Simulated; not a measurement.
# What PBE and CCSD(T) cost for C8Ta

C8Ta has 9 atoms, and is taken here with a charge of +1 and with spin multiplicity 1. A run at the CCSD(T)/def2-SVP level (144 basis functions) finished in 3.1 min, on 4 threads of an Arm Neoverse V1, building on an earlier run. Every run below took under five minutes.

Neighbour distances: Ta–C 1.91 to 2.04 Å, C–C 1.26 to 1.53 Å. Single points, computed with an electronic-structure code. Settings: no search from other starts; core potential; started from an earlier run. Each one ran with 4 threads of an Arm Neoverse V1.

| Method | Basis | Energy (hartree) | Correlation energy (hartree) | HOMO–LUMO gap (eV) | Wall time | Notes |
| --- | --- | --- | --- | --- | --- | --- |
| PBE-D4 | def2-TZVP (288 functions) | −360.92796 | – | – | 12 s | also forces |
| r²SCAN-D4 | def2-TZVP (288 functions) | −361.09398 | – | 0.05 | 25 s |  |
| LC-ωPBE | def2-TZVP (288 functions) | −360.90968 | – | 6.02 | 16 s |  |
| PBE0-D4 | def2-TZVP (288 functions) | −360.84863 | – | 1.47 | 21 s |  |
| r²SCANh-D4 | def2-TZVP (288 functions) | −361.04203 | – | 0.69 | 29 s |  |
| MP2 | def2-TZVP (288 functions) | −360.16620 | −1.51125 | – | 23 s | 8 frozen orbitals |
| CCSD(T) | def2-SVP (144 functions) | −359.66800 | −1.36228 | – | 3.1 min | 8 frozen orbitals |

No ratio to PBE-D4/def2-TZVP is drawn for the higher levels, since the runs differ in settings.

The CCSD(T)/def2-SVP run was launched with `dft run in.yaml --threads 4 --pin off --events-out ev --progress --plain --max-ram 4787MiB`.

Times are wall-clock times, each measured once on a shared host, where other jobs can slow it. The times of the program are those of a development build of December 2026. Results belong to these settings; their convergence is not shown here.
